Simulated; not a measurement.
# Cu16O8 at 3 levels of theory: results, times and hardware

The system is a slab of composition Cu16O8. A run at the HSE06 level (24 atoms, 6×6×1 k mesh) needed 8.5 min, on 8 threads of an Arm Neoverse V2.

Cell: 24 atoms, edges of 6.080, 6.080 and 22.687 Å, angles of 90°, 90° and 120°. Single points with fields on a grid, run with an electronic-structure code. Settings: plane waves to 420 eV with PAW (an earlier set); no spin polarisation. Each run used 8 threads of an Arm Neoverse V2.
- PBE (9×9×1 mesh; also forces): 66 s; gap 0.50 eV, largest force 0.011 eV/Å
- HSE06 (6×6×1 mesh): 8.5 min; gap 1.82 eV

No ratio is drawn from the two times, since the runs differ in settings.

Another structure of this composition, at the start: 24 atoms, edges of 5.979, 5.979 and 22.544 Å, angles of 90°, 90° and 120°. Relaxation of the atoms, run with an electronic-structure code. Settings: plane waves to 500 eV with PAW (an earlier set); a 4×4×1 k mesh; no spin polarisation. r²SCAN+rVV10 took 2.6 min on 4 threads of an Intel Xeon 6975P-C (Granite Rapids). Result: gap 0.71 eV.

The HSE06 run was launched with `dft run input.yaml --threads 8 --pin off --max-ram 22528MiB --backend cpu --events-out ev --progress --plain --runs-dir out`.

Times are wall-clock times, each measured once on a shared host, where other jobs can slow it. The program was a development build of December 2026, and later builds may differ in speed. Gaps lie between the cell's highest filled and lowest empty level on the k mesh. The results hold for the settings shown, and need not be converged.
